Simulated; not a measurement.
# How long does r²SCAN take for AlSi2SbH?

AlSi2SbH has 5 atoms, and is taken here with a charge of +1 and with spin multiplicity 1. A run at the r²SCAN-D4/def2-SVP level (85 basis functions) finished in 2.0 s, on 1 thread of an Intel Xeon 6975P-C (Granite Rapids). Every run below took under ten seconds.

Neighbour distances: Si–Sb 2.53 Å, Al–Sb 2.81 Å, Al–Si 2.41 to 2.43 Å, Al–H 1.79 Å. Single points, computed with an electronic-structure code. Each one ran with 1 thread of an Intel Xeon 6975P-C (Granite Rapids).
- r²SCAN-D4 (def2-SVP, 85 functions; no search from other starts; core potential): 2.0 s; energy −1061.65551 hartree, HOMO–LUMO gap 0.73 eV
- HF (STO-3G, 55 functions): 1.7 s; energy −7061.84496 hartree

No ratio is drawn from the two times, since the runs differ in settings.

The r²SCAN-D4/def2-SVP run was launched with `dft run input.yaml --threads 1 --pin off --max-ram 2610MiB --events-out events.jsonl --progress --plain --runs-dir runs`.

Each time is the wall time of a single run on a shared host, where other jobs can slow it. The times of the program are those of a development build of December 2026. Unless noted, its times include a search for a lower state from other starts. Results belong to these settings; their convergence is not shown here.
